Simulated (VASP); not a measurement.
The cost of calculations on Sr3Nb2ZnO9

The system is a crystal of composition Sr3Nb2ZnO9. A run at the r²SCAN level (15 atoms, 4×4×3 k mesh) took 9.8 min in VASP, with 1 MPI rank on an Intel Xeon 6975P-C (Granite Rapids). Every run below took under ten minutes.

Cell: 15 atoms, space group P-3m1, edges of 5.752, 5.752 and 7.059 Å, angles of 90°, 90° and 120°, 13.48 Å³ per atom. Single points with forces, stress and field gradients, computed with VASP 6.6.1. Settings: plane waves to 520 eV with PAW (Nb_sv, O, Sr_sv, Zn); a 4×4×3 k mesh; no spin polarisation.

Method  Gap (eV)  Pressure (GPa)  Largest force (eV/Å)  Wall time  Hardware
PBE     2.82      −3.0            0.690                 3.3 min    1 MPI rank, Intel Xeon Platinum 8488C (Sapphire Rapids)
r²SCAN  3.22      −6.8            0.770                 9.8 min    1 MPI rank, Intel Xeon 6975P-C (Granite Rapids)

No ratio is drawn from the two times, since the runs differ in hardware and settings. The gap is 0.40 eV wider with r²SCAN than with PBE. The forces show that the atoms are well away from equilibrium. The time of r²SCAN includes a first step with PBE, which took 2.8 min.

Each step of the r²SCAN run was launched with:
    mpirun -np 1 vasp_std > vasp.out

Times are wall-clock times, each measured once on a host shared with other jobs, which makes it rough. Gaps are read on the k mesh, which can miss the band edges. Results belong to these settings; their convergence is not shown here.
